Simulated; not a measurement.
# C10H5F3O3W: results and run times by method

C10H5F3O3W has 22 atoms, and is taken here with a charge of +1 and with spin multiplicity 2. A run at the PBE-QIDH/def2-TZVP level (566 basis functions) took 19 s, on one NVIDIA H100 GPU and 2 threads of an AMD EPYC 7R13 (Zen 3), building on an earlier run. Every run below took under a minute.

Neighbour distances include: W–C 1.99 to 2.39 Å, C–F 1.35 to 1.36 Å, C–O 1.17 Å, C–C 1.43 to 1.51 Å. Single points, run with an electronic-structure code. Settings: def2-TZVP (566 functions); unrestricted; no search from other starts; density fitting; core potential. Hardware for each run: one NVIDIA H100 GPU and 2 threads of an AMD EPYC 7R13 (Zen 3).

| Method | Energy (hartree) | Wall time | Notes |
| --- | --- | --- | --- |
| PBE-D4 | −975.68167 | 14 s | started from an earlier run |
| r²SCAN-D4 | −976.19247 | 28 s | started from an earlier run |
| LC-ωPBE | −975.97396 | 17 s | started from an earlier run |
| PBE0-D4 | −975.61458 | 22 s |  |
| r²SCAN0-D4 | −975.98593 | 21 s | started from an earlier run |
| PBE-QIDH | −975.33863 | 19 s | 16 frozen orbitals; started from an earlier run |

No ratio to PBE-D4 is drawn for the higher levels, because of different settings or a start from an earlier run. A busy host probably lengthened these runs.

The PBE-QIDH run was launched with `dft run in.yaml --threads 2 --pin off --events-out ev --progress --plain --max-ram 22528MiB --backend cuda --devices 0, --max-vram 18GiB`.

Times are wall-clock times, each measured once on a shared host, where other jobs can slow it. Other jobs may have used the GPU too. The program was a development build of December 2026, and later builds may differ in speed. Results belong to these settings; their convergence is not shown here.
